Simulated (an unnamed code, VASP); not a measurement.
# How long does G₀W₀@PBE take for Ga2O3?

The system is a crystal of composition Ga2O3. A run at the G₀W₀@PBE level (10 atoms, 4×4×4 k mesh) took 8.1 min in the unnamed code, on 4 threads of an AMD EPYC 9R14 (Zen 4).

Cell: 10 atoms, space group R-3c, edges of 5.325 Å, angles of 55.8°, 9.64 Å³ per atom. Single points, run with the unnamed code. Settings: no spin polarisation.

| Method | Basis | k mesh | Gap (eV) | Pressure (GPa) | Largest force (eV/Å) | Wall time | Hardware | Notes |
| --- | --- | --- | --- | --- | --- | --- | --- | --- |
| PBE | PAW, 420 eV | 6×6×6 | 2.85 | 9.4 | 0.050 | 3.0 s | 4 threads, AMD EPYC 9R14 (Zen 4) | also forces, stress, bands on a path and fields on a grid |
| r²SCAN | PAW, 500 eV | 6×6×6 | 3.55 | 0.0 | 0.005 | 4.7 s | 4 threads, AMD EPYC 9R14 (Zen 4) | also forces, stress, bands on a path and fields on a grid |
| HSE06 | PAW, 420 eV | 4×4×4 | 4.67 | −0.3 | 0.009 | 79 s | 4 threads, AMD EPYC 9R14 (Zen 4) | also forces, stress, bands on a path and fields on a grid |
| PBE0 | PAW, 420 eV | 4×4×4 | 5.39 | −0.5 | 0.004 | 79 s | 4 threads, AMD EPYC 9R14 (Zen 4) | also forces, stress, bands on a path and fields on a grid |
| PBE0 | PAW, 420 eV | 4×4×4 | 5.39 | −0.5 | 0.004 | 1.7 min | 1 × NVIDIA H100 + 2 threads, AMD EPYC 7R13 (Zen 3) | also forces, stress and bands on a path |
| G₀W₀@PBE | PAW, 420 eV | 4×4×4 | 4.65 | – | – | 8.1 min | 4 threads, AMD EPYC 9R14 (Zen 4) | 528 empty bands; screening to 180 eV; contour deformation |

No ratio to PBE is drawn for the higher levels, since the runs differ in hardware or settings. The 4.65 eV of G₀W₀@PBE is a quasiparticle gap; its starting point has 2.90 eV.

Starting cell: 10 atoms, space group R-3c, edges of 5.346 Å, angles of 55.8°, 9.74 Å³ per atom. Relaxations of cell and atoms, run with VASP 6.6.1. Settings: a 6×6×6 k mesh; no spin polarisation.

| Method | Basis | Relaxed volume (Å³/atom) | Gap (eV) |
| --- | --- | --- | --- |
| PBE | PAW (Ga_d, O), 600 eV | 10.10 | 2.36 |
| r²SCAN+rVV10 | PAW (Ga_d, O), 660 eV | 9.63 | 3.52 |

The G₀W₀@PBE run was launched with `dft run input.yaml --threads 4 --pin off --max-ram 9216MiB --backend cpu --events-out ev --progress --plain --runs-dir out`.

Each time is the wall time of a single run on a shared host, where other jobs can slow it. Other jobs may have used the GPU too. The times of the unnamed code are those of a development build of December 2026. Gaps are read on the k mesh, which can miss the band edges. The results hold for the settings shown, and need not be converged.
